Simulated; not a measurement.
# The cost of calculations on C3H11BOSi

C3H11BOSi (SMILES BC(OC)[SiH2]C) has 17 atoms, and is taken here as neutral and with spin multiplicity 1. A run at the r²SCAN-D4/def2-SVP level (143 basis functions) finished in 8.2 s, on 2 threads of an Intel Xeon at 2.5 GHz (Skylake/Cascade Lake). Every run below took under ten seconds.

Neighbour distances include: Si–C 1.90 to 1.94 Å, C–O 1.40 to 1.43 Å, B–C 1.54 Å, Si–H 1.47 Å. Single points, computed with an electronic-structure code. Each run used 2 threads of an Intel Xeon at 2.5 GHz (Skylake/Cascade Lake).
- r²SCAN-D4 (def2-SVP, 143 functions; no search from other starts): 8.2 s; energy −510.04490 hartree, HOMO–LUMO gap 3.89 eV
- HF (STO-3G, 45 functions): 1.9 s; energy −502.44620 hartree

No ratio is drawn from the two times, since the runs differ in settings.

The r²SCAN-D4/def2-SVP run was launched with `dft run input.yaml --threads 2 --pin off --max-ram 5220MiB --events-out events.jsonl --progress --plain --runs-dir runs`.

Times are wall-clock times, each measured once on a shared host, where other jobs can slow it. The times of the program are those of a development build of December 2026. Unless noted, its times include a search for a lower state from other starts. Results belong to these settings; their convergence is not shown here.
